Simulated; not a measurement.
How long does r²SCAN take for Ta3Au?

The system is a crystal of composition Ta3Au. A relaxation of cell and atoms at the r²SCAN level (4 atoms, 4×4×4 k mesh) needed 21 s, on 1 thread of a virtual AMD Turin (Zen 5). Every run below took under a minute.

Starting cell: 4 atoms, space group Fm-3m, edges of 4.756 Å, angles of 60°, 19.02 Å³ per atom. Relaxations of cell and atoms, computed with an electronic-structure code. Settings: a 4×4×4 k mesh; no spin polarisation.

Method  Basis        Relaxed volume (Å³/atom)  Gap (eV)  Wall time  Hardware
PBE     PAW, 420 eV  18.02                     none      7.9 s      1 thread, Arm Neoverse V1
r²SCAN  PAW, 500 eV  17.69                     none      21 s       1 thread, virtual AMD Turin (Zen 5)

No ratio is drawn from the two times, since the runs differ in hardware and settings.

The r²SCAN run was launched with:
    dft run input.yaml --threads 1 --pin off --max-ram 3072MiB --backend cpu --events-out ev --progress --plain --runs-dir out

Times are wall-clock times, each measured once on a shared host, where other jobs can slow it. The program was a development build of December 2026, and later builds may differ in speed. Results belong to these settings; their convergence is not shown here.
